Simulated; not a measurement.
# What LDA and CCSD(T) cost for Rb4H5

Rb4H5 has 9 atoms, and is taken here with a charge of −1 and with spin multiplicity 1. A run at the CCSD(T)/def2-TZVPD level (177 basis functions) took 99 s, on 4 threads of an Intel Xeon Platinum 8175M (Skylake), building on an earlier run. Every run below took under five minutes.

Neighbour distances: Rb–Rb 4.18 to 4.40 Å, Rb–H 2.67 to 2.69 Å. No bond of normal length joins Rb4H3, H and H, which come within 3.14 Å. Single points, run with an electronic-structure code. Settings: def2-TZVPD (177 functions); no search from other starts; core potential; started from an earlier run. Hardware for each run: 4 threads of an Intel Xeon Platinum 8175M (Skylake).

| Method | Energy (hartree) | Correlation energy (hartree) | HOMO–LUMO gap (eV) | Wall time | Notes |
| --- | --- | --- | --- | --- | --- |
| LDA | −98.85597 | – | 0.88 | 2.6 s |  |
| BLYP-D4 | −99.20641 | – | 0.69 | 5.5 s |  |
| r²SCAN-D4 | −99.36168 | – | 1.23 | 7.5 s |  |
| PBE0-D4 | −99.30401 | – | 1.93 | 6.5 s |  |
| CCSD(T) | −98.47086 | −0.46759 | – | 99 s | no frozen orbitals |

No ratio to LDA is drawn for r²SCAN-D4, PBE0-D4 or CCSD(T), because of a start from an earlier run. The highest filled level lies above zero in at least one run, where the extra charge is then held only by the finite basis.

The CCSD(T) run was launched with `dft run in.yaml --threads 4 --pin off --events-out ev --progress --plain --max-ram 3916MiB`.

Each time is the wall time of a single run on a host shared with other jobs, which makes it rough. The times of the program are those of a development build of December 2026. Results belong to these settings; their convergence is not shown here.
